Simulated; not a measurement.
# Timings for TaRu2Fe: PBE and r²SCAN

The system is a crystal of composition TaRu2Fe. A relaxation of cell and atoms at the r²SCAN level (4 atoms, 14×14×14 k mesh) finished in 7.6 min, on 1 thread of an Arm Neoverse V2.

Starting cell: 4 atoms, space group Fm-3m, edges of 4.354 Å, angles of 60°, 14.59 Å³ per atom. Relaxations of cell and atoms, computed with an electronic-structure code. Further output: populations. Settings: a 14×14×14 k mesh; spin-polarised. Each one ran with 1 thread of an Arm Neoverse V2.
- PBE (plane waves to 420 eV with PAW): 1.9 min; relaxed volume 14.73 Å³/atom, no gap, net moment 4.60 μB
- r²SCAN (plane waves to 500 eV with PAW): 7.6 min; relaxed volume 14.53 Å³/atom, no gap, net moment 4.75 μB

No ratio is drawn from the two times, since the runs differ in settings.

The r²SCAN run was launched with `dft run input.yaml --threads 1 --pin off --max-ram 2560MiB --backend cpu --events-out ev --progress --plain --runs-dir out`.

Each time is the wall time of a single run on a shared host, where other jobs can slow it. The times of the program are those of a development build of December 2026. With spin, its times can include a search for a lower state. Some runs may not have reached the lowest state. Results belong to these settings; their convergence is not shown here.
